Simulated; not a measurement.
C6H4Cl2: results and run times by method

C6H4Cl2 (SMILES ClC1=C(Cl)C2C3C1C23) has 12 atoms, and is taken here as neutral and with spin multiplicity 1. A run at the r²SCAN-D4/def2-SVP level (140 basis functions) needed 2.2 s, on 4 threads of an Arm Neoverse V1. Every run below took under ten seconds.

Neighbour distances: C–Cl 1.70 Å, C–C 1.34 to 1.51 Å, C–H 1.07 to 1.08 Å. Single points, computed with an electronic-structure code. Each run used 4 threads of an Arm Neoverse V1.

Method     Basis                     Energy (hartree)  Wall time  Notes
r²SCAN-D4  def2-SVP (140 functions)  −1150.68018       2.2 s      no search from other starts
HF         STO-3G (52 functions)     −1135.78153       0.22 s

No cost ratio is given, since the runs differ in settings.

The r²SCAN-D4/def2-SVP run was launched with:
    dft run input.yaml --threads 4 --pin off --max-ram 7830MiB --events-out events.jsonl --progress --plain --runs-dir runs

Times are wall-clock times, each measured once on a host shared with other jobs, which makes it rough. The times of the program are those of a development build of December 2026. Unless noted, its times include a search for a lower state from other starts. The results hold for the settings shown, and need not be converged.
